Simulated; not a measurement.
# What PBE and PBE0 cost for C2H4AgCl

C2H4AgCl has 8 atoms, and is taken here with a charge of +1 and with spin multiplicity 2. A run at the PBE0-D4/def2-TZVP level (163 basis functions) finished in 2.6 s, on 4 threads of an AMD EPYC 9R45 (Zen 5), building on an earlier run.

Neighbour distances: Ag–Cl 2.28 Å, Ag–C 2.24 Å, C–C 1.38 Å, C–H 1.10 Å. Single points, computed with an electronic-structure code. Settings: def2-TZVP (163 functions); unrestricted; no search from other starts; core potential; started from an earlier run. Each one ran with 4 threads of an AMD EPYC 9R45 (Zen 5).

| Method | Energy (hartree) | Wall time |
| --- | --- | --- |
| PBE-D4 | −685.26291 | 2.6 s |
| r²SCAN-D4 | −685.51502 | 4.2 s |
| PBE0-D4 | −685.28695 | 2.6 s |

No ratio to PBE-D4 is drawn for r²SCAN-D4 or PBE0-D4, because of a start from an earlier run.

The PBE0-D4 run was launched with `dft run in.yaml --threads 4 --pin off --events-out ev --progress --plain --max-ram 3916MiB`.

Times are wall-clock times, each measured once on a host shared with other jobs, which makes it rough. The times of the program are those of a development build of December 2026. The results hold for the settings shown, and need not be converged.
